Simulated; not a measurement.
# Timings for Sc2Te: PBE and r²SCAN

The system is a crystal of composition Sc2Te. A run at the r²SCAN level (12 atoms, 4×8×4 k mesh) finished in 3.6 min, on 1 thread of an Intel Xeon at 2.5 GHz (Skylake/Cascade Lake). Every run below took under ten minutes.

Cell: 12 atoms, space group Pnma, edges of 7.670, 3.899 and 9.332 Å, angles of 90°, 23.26 Å³ per atom. Single points with forces and stress, computed with an electronic-structure code. Settings: a 4×8×4 k mesh; no spin polarisation. Each one ran with 1 thread of an Intel Xeon at 2.5 GHz (Skylake/Cascade Lake).

| Method | Basis | Gap (eV) | Pressure (GPa) | Largest force (eV/Å) | Wall time | Notes |
| --- | --- | --- | --- | --- | --- | --- |
| PBE | PAW, 420 eV | none | 0.0 | 0.010 | 5.8 min | also bands on a path, DOS, populations and fields on a grid |
| r²SCAN | PAW, 500 eV | none | −0.6 | 0.033 | 3.6 min |  |

No cost ratio is given, since the runs differ in settings.

The r²SCAN run was launched with `dft run input.yaml --threads 1 --pin off --max-ram 2560MiB --backend cpu --events-out ev --progress --plain --runs-dir out`.

Times are wall-clock times, each measured once on a host shared with other jobs, which makes it rough. The program was a development build of December 2026, and later builds may differ in speed. The results hold for the settings shown, and need not be converged.
